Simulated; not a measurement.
# The cost of calculations on AsP2

AsP2 has 3 atoms, and is taken here as neutral and with spin multiplicity 2. A run at the CCSD(T)/def2-TZVPP level (132 basis functions) needed 16 s, on 4 threads of an Arm Neoverse V1, building on an earlier run. Every run below took under a minute.

Neighbour distances: As–P 2.09 Å, P–P 1.96 Å. Single points, computed with an electronic-structure code. Settings: unrestricted; no search from other starts; started from an earlier run. Each one ran with 4 threads of an Arm Neoverse V1.
- BLYP-D4 (def2-TZVP, 122 functions): 5.5 s; energy −2918.62879 hartree
- PBE-D4 (def2-TZVP, 122 functions; also forces): 9.5 s; energy −2917.92179 hartree, dipole 0.57 D
- r²SCAN-D4 (def2-TZVP, 122 functions): 19 s; energy −2918.49865 hartree
- HF (def2-TZVP, 122 functions): 3.4 s; energy −2915.64812 hartree
- PBE0-D4 (def2-TZVP, 122 functions): 11 s; energy −2918.02541 hartree
- CCSD(T) (def2-TZVPP, 132 functions; 19 frozen orbitals): 16 s; energy −2916.21477 hartree, correlation energy −0.56655 hartree

No ratio to PBE-D4/def2-TZVP is drawn for r²SCAN-D4/def2-TZVP, PBE0-D4/def2-TZVP or CCSD(T)/def2-TZVPP, since the runs differ in settings. ⟨S²⟩ of the unrestricted determinant reaches 1.46, against 0.75 for a pure spin state. The T1 diagnostic reaches 0.057, so coupled cluster is less dependable here than usual.

The CCSD(T)/def2-TZVPP run was launched with `dft run in.yaml --threads 4 --pin off --events-out ev --progress --plain --max-ram 3916MiB`.

Each time is the wall time of a single run on a shared host, where other jobs can slow it. The times of the program are those of a development build of December 2026. Results belong to these settings; their convergence is not shown here.
